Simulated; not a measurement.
# How long does r²SCAN take for CH5AlSn?

CH5AlSn (SMILES [CH3][SnH-][AlH+]) has 8 atoms, and is taken here as neutral and with spin multiplicity 1. A run at the r²SCAN-D4/def2-SVP level (83 basis functions) finished in 3.3 s, on 1 thread of an Arm Neoverse V2.

Neighbour distances include: Al–Sn 2.54 Å, Sn–C 2.27 Å, Sn–H 1.91 Å, Al–H 1.59 Å. Single points, run with an electronic-structure code. Each one ran with 1 thread of an Arm Neoverse V2.

| Method | Basis | Energy (hartree) | HOMO–LUMO gap (eV) | Wall time | Notes |
| --- | --- | --- | --- | --- | --- |
| r²SCAN-D4 | def2-SVP (83 functions) | −497.69498 | 2.57 | 3.3 s | no search from other starts; core potential |
| HF | STO-3G (46 functions) | −6242.52322 | – | 0.57 s |  |

No ratio is drawn from the two times, since the runs differ in settings.

The r²SCAN-D4/def2-SVP run was launched with `dft run input.yaml --threads 1 --pin off --max-ram 2610MiB --events-out events.jsonl --progress --plain --runs-dir runs`.

Each time is the wall time of a single run on a shared host, where other jobs can slow it. The times of the program are those of a development build of December 2026. Unless noted, its times include a search for a lower state from other starts. The results hold for the settings shown, and need not be converged.
